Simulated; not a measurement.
The cost of calculations on CH5OSi

CH5OSi has 8 atoms, and is taken here with a charge of −1 and with spin multiplicity 1. A run at the CCSD(T)/def2-TZVPPD level (210 basis functions) took 24 s, on 2 threads of an Intel Xeon 6975P-C (Granite Rapids).

Neighbour distances: Si–C 1.71 Å, Si–H 1.50 to 1.52 Å, O–H 0.96 to 1.03 Å, C–H 1.10 Å. No bond of normal length joins CH3Si and H2O, which come within 1.78 Å. Single points, computed with an electronic-structure code. Settings: def2-TZVPPD (210 functions). Each one ran with 2 threads of an Intel Xeon 6975P-C (Granite Rapids).

Method     Energy (hartree)  Correlation energy (hartree)  HOMO–LUMO gap (eV)  Wall time  Notes
PBE-D4     −405.54516        –                             –                   1.2 s
r²SCAN-D4  −405.73235        –                             –                   1.9 s
B3LYP-D4   −405.86218        –                             –                   1.8 s
PBE0-D4    −405.56795        –                             4.71                1.6 s
ωB97M-V    −405.74387        –                             –                   4.3 s
CCSD(T)    −405.16204        −0.64157                      –                   24 s       7 frozen orbitals

At the same numerical settings on the same kind of machine, r²SCAN-D4 took about 1.5 times as long as PBE-D4, ωB97M-V about 3.4 times and CCSD(T) about 19 times.

The CCSD(T) run was launched with:
    dft run in.yaml --threads 2 --pin off --events-out ev --progress --plain --max-ram 4352MiB

Each time is the wall time of a single run on a shared host, where other jobs can slow it. The times of the program are those of a development build of December 2026. Unless noted, its times include a search for a lower state from other starts. Results belong to these settings; their convergence is not shown here.
